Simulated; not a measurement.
# How long does PBE0 take for In4N4?

In4N4 has 8 atoms, and is taken here as neutral and with spin multiplicity 3, which need not be its ground state. A run at the PBE0-D4/def2-TZVPD level (372 basis functions) finished in 3.6 min, on 4 threads of an Arm Neoverse V2. Every run below took under five minutes.

Neighbour distances: In–In 3.12 Å, In–N 2.32 to 2.53 Å, N–N 1.33 to 1.34 Å. Single points, computed with an electronic-structure code. Settings: def2-TZVPD (372 functions); unrestricted; no search from other starts; core potential. Hardware for each run: 4 threads of an Arm Neoverse V2.
- PBE-D4 (started from an earlier run): 56 s; energy −979.43422 hartree
- BHLYP-D4 (started from an earlier run): 1.9 min; energy −979.17241 hartree
- PBE0-D4: 3.6 min; energy −979.37675 hartree

No ratio to PBE-D4 is drawn for BHLYP-D4 or PBE0-D4, because of different settings or a start from an earlier run.

The PBE0-D4 run was launched with `dft run in.yaml --threads 4 --pin off --events-out ev --progress --plain --max-ram 6963MiB`.

Times are wall-clock times, each measured once on a host shared with other jobs, which makes it rough. The program was a development build of December 2026, and later builds may differ in speed. The results hold for the settings shown, and need not be converged.
